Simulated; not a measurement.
# Timings for C3H4F2Se: HF and r²SCAN

C3H4F2Se (SMILES C#CC(F)F.[SeH2]) has 10 atoms, and is taken here as neutral and with spin multiplicity 1. A run at the r²SCAN-D4/def2-SVP level (122 basis functions) took 2.4 s, on 2 threads of an Arm Neoverse V2. Every run below took under ten seconds.

Neighbour distances: C–F 1.35 to 1.36 Å, C–C 1.20 to 1.45 Å, Se–H 1.43 to 1.44 Å, C–H 1.05 to 1.10 Å. No bond of normal length joins C3H2F2 and H2Se, which come within 2.68 Å. Single points, computed with an electronic-structure code. Each one ran with 2 threads of an Arm Neoverse V2.

| Method | Basis | Energy (hartree) | Wall time | Notes |
| --- | --- | --- | --- | --- |
| r²SCAN-D4 | def2-SVP (122 functions) | −2717.16936 | 2.4 s | no search from other starts |
| HF | STO-3G (47 functions) | −2684.03439 | 0.24 s |  |

No cost ratio is given, since the runs differ in settings.

The r²SCAN-D4/def2-SVP run was launched with `dft run input.yaml --threads 2 --pin off --max-ram 4350MiB --events-out events.jsonl --progress --plain --runs-dir runs`.

Each time is the wall time of a single run on a shared host, where other jobs can slow it. The program was a development build of December 2026, and later builds may differ in speed. Unless noted, its times include a search for a lower state from other starts. The results hold for the settings shown, and need not be converged.
